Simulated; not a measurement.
# AlSnSi2H4 at 2 levels of theory: results, times and hardware

AlSnSi2H4 has 8 atoms, and is taken here with a charge of +1 and with spin multiplicity 1. A run at the r²SCAN-D4/def2-SVP level (100 basis functions) finished in 2.7 s, on 2 threads of an Arm Neoverse V2. Every run below took under ten seconds.

Neighbour distances include: Sn–Si 2.69 Å, Al–Sn 3.06 Å, Si–Si 2.36 Å, Al–Si 2.46 Å. Single points, computed with an electronic-structure code. Each run used 2 threads of an Arm Neoverse V2.
- r²SCAN-D4 (def2-SVP, 100 functions; no search from other starts; core potential): 2.7 s; energy −1037.52884 hartree, HOMO–LUMO gap 1.55 eV
- HF (STO-3G, 58 functions): 0.82 s; energy −6775.55348 hartree

No ratio is drawn from the two times, since the runs differ in settings.

The r²SCAN-D4/def2-SVP run was launched with `dft run input.yaml --threads 2 --pin off --max-ram 4350MiB --events-out events.jsonl --progress --plain --runs-dir runs`.

Each time is the wall time of a single run on a shared host, where other jobs can slow it. The program was a development build of December 2026, and later builds may differ in speed. Unless noted, its times include a search for a lower state from other starts. Results belong to these settings; their convergence is not shown here.
